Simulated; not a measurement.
# The cost of calculations on C2OS

C2OS has 4 atoms, and is taken here with a charge of +1 and with spin multiplicity 2. A run at the CCSD(T)/def2-TZVPP level (135 basis functions) took 67 s, on 2 threads of an Arm Neoverse V1.

Neighbour distances: C–S 1.57 Å, C–O 1.17 Å, C–C 1.29 Å. Single points, computed with an electronic-structure code. Settings: unrestricted. Hardware for each run: 2 threads of an Arm Neoverse V1.

| Method | Basis | Energy (hartree) | Correlation energy (hartree) | Wall time | Notes |
| --- | --- | --- | --- | --- | --- |
| PBE-D4 | def2-TZVPP (135 functions) | −548.96647 | – | 8.5 s |  |
| r²SCAN-D4 | def2-TZVPP (135 functions) | −549.18598 | – | 20 s |  |
| B3LYP-D4 | def2-TZVPP (135 functions) | −549.30883 | – | 13 s |  |
| PBE0-D4 | def2-TZVPP (135 functions) | −548.97536 | – | 9.5 s |  |
| ωB97M-V | def2-TZVPP (135 functions) | −549.22198 | – | 31 s |  |
| B2PLYP | def2-TZVPP (135 functions) | −549.05691 | – | 20 s | 8 frozen orbitals |
| MP2 | def2-QZVPP (241 functions) | −548.49011 | −0.65990 | 92 s | 8 frozen orbitals |
| CCSD(T) | def2-TZVPP (135 functions) | −548.51597 | −0.70273 | 67 s | 8 frozen orbitals |

No ratio to PBE-D4/def2-TZVPP is drawn for the higher levels, because of different settings or searches for a lower state. ⟨S²⟩ of the unrestricted determinant reaches 1.45, against 0.75 for a pure spin state. The T1 diagnostic reaches 0.069, so coupled cluster is less dependable here than usual.

The CCSD(T)/def2-TZVPP run was launched with `dft run in.yaml --threads 2 --pin off --events-out ev --progress --plain --max-ram 4352MiB`.

Each time is the wall time of a single run on a shared host, where other jobs can slow it. The times of the program are those of a development build of December 2026. Unless noted, its times include a search for a lower state from other starts. Results belong to these settings; their convergence is not shown here.
